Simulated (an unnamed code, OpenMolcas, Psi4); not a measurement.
# Timings for SiNH3F: PBE, CCSD(T) and more

SiNH3F (SMILES N[SiH-]F) has 6 atoms, and is taken here with a charge of −1 and with spin multiplicity 1.

Neighbour distances: Si–F 1.72 Å, Si–N 1.79 Å, Si–H 1.56 Å, N–H 1.01 to 1.02 Å. Single points, run with the unnamed code. Settings: STO-3G (22 functions). Each run used 1 thread of an Arm Neoverse V1.

| Method | Energy (hartree) | Correlation energy (hartree) | Wall time | Notes |
| --- | --- | --- | --- | --- |
| BLYP | −440.06808 | – | 1.4 s |  |
| PBE | −439.83707 | – | 1.4 s |  |
| r²SCAN | −440.10138 | – | 3.6 s |  |
| HF | −438.94048 | – | 0.14 s |  |
| B3LYP | −440.17098 | – | 1.4 s |  |
| HSE06 | −439.90609 | – | 1.7 s |  |
| ωB97M-V | −440.19649 | – | 21 s |  |
| B2PLYP | −439.82372 | – | 1.9 s | 7 frozen orbitals |
| MP2 | −439.02418 | −0.08371 | 0.16 s | 7 frozen orbitals |
| RPA@PBE | −439.11840 | −0.20347 | 2.0 s | 7 frozen orbitals |
| CCSD(T) | −439.05312 | −0.11264 | 0.24 s | 7 frozen orbitals |
| CCSDT | −439.05347 | −0.11299 | 0.52 s | 7 frozen orbitals |
| CCSDT(Q) | −439.05354 | −0.11306 | 0.60 s | 7 frozen orbitals |
| CCSDTQ | −439.05353 | −0.11305 | 15 s | 7 frozen orbitals |
| full CI | −439.05353 | – | 50 s | 7 frozen orbitals |

On like hardware and at like settings, B2PLYP took about 1.4 times as long as PBE, RPA@PBE about 1.5 times and full CI about 36 times. No ratio to PBE is drawn for some of the others, because of different settings or a very short run. CCSDTQ lies 0.41 millihartree below CCSD(T).

The geometry is the same as above. Single points, run with Psi4 1.11.

| Method | Basis | Energy (hartree) | Correlation energy (hartree) | HOMO–LUMO gap (eV) | Hardware | Notes |
| --- | --- | --- | --- | --- | --- | --- |
| PBE | aug-cc-pVDZ (100 functions) | −445.67291 | – | 1.57 | 1 thread, AMD EPYC 7B13 (Zen 3) | also forces |
| r²SCAN | aug-cc-pVDZ (100 functions) | −445.88287 | – | 2.15 | 1 thread, Intel Xeon 6975P-C (Granite Rapids) |  |
| HF | aug-cc-pVDZ (100 functions) | −444.63729 | – | 5.92 | 1 thread, Intel Xeon Platinum 8259CL (Cascade Lake) | also forces |
| B3LYP | 6-31G* (55 functions) | −445.93477 | – | 5.00 | 1 thread, AMD EPYC 7B13 (Zen 3) | Cartesian functions |
| MP2 | aug-cc-pVDZ (100 functions) | −445.14490 | −0.50762 | – | 1 thread, Intel Xeon Platinum 8259CL (Cascade Lake) | 7 frozen orbitals |
| CCSD(T) | aug-cc-pVDZ (100 functions) | −445.18722 | −0.54993 | – | 1 thread, AMD EPYC 7B13 (Zen 3) | 7 frozen orbitals |

No ratio to PBE/aug-cc-pVDZ is drawn for the higher levels, since the runs differ in hardware or settings. The highest filled level lies above zero in at least one run, where the extra charge is then held only by the finite basis. MP2/aug-cc-pVDZ gives 92 % of the correlation energy of CCSD(T)/aug-cc-pVDZ.

The geometry is the same as above. Single points, computed with OpenMolcas 26.06. Each one ran with 1 thread of an Arm Neoverse V1.

| Method | Basis | Energy (hartree) | Correlation energy (hartree) | HOMO–LUMO gap (eV) | Notes |
| --- | --- | --- | --- | --- | --- |
| r²SCAN | aug-cc-pVDZ (100 functions) | −445.88291 | – | 2.15 | also forces |
| HF | def2-SVP (61 functions) | −444.38326 | – | 10.92 | also forces |
| PBE0 | def2-SVP (61 functions) | −445.44513 | – | 5.46 | also forces |
| MP2 | aug-cc-pVDZ (100 functions) | −445.14490 | −0.50762 | – | 7 frozen orbitals |
| CCSD | Ahlrichs_VDZ (37 functions) | −444.61110 | −0.30214 | – | 7 frozen orbitals |

The highest filled level lies above zero in at least one run, where the extra charge is then held only by the finite basis.

The CCSD(T)/aug-cc-pVDZ run was launched with `python run_ase.py`.

Each time is the wall time of a single run on a shared host, where other jobs can slow it. The unnamed code was a development build of December 2026, and later builds may differ in speed. Unless noted, its times include a search for a lower state from other starts. Results belong to these settings; their convergence is not shown here.
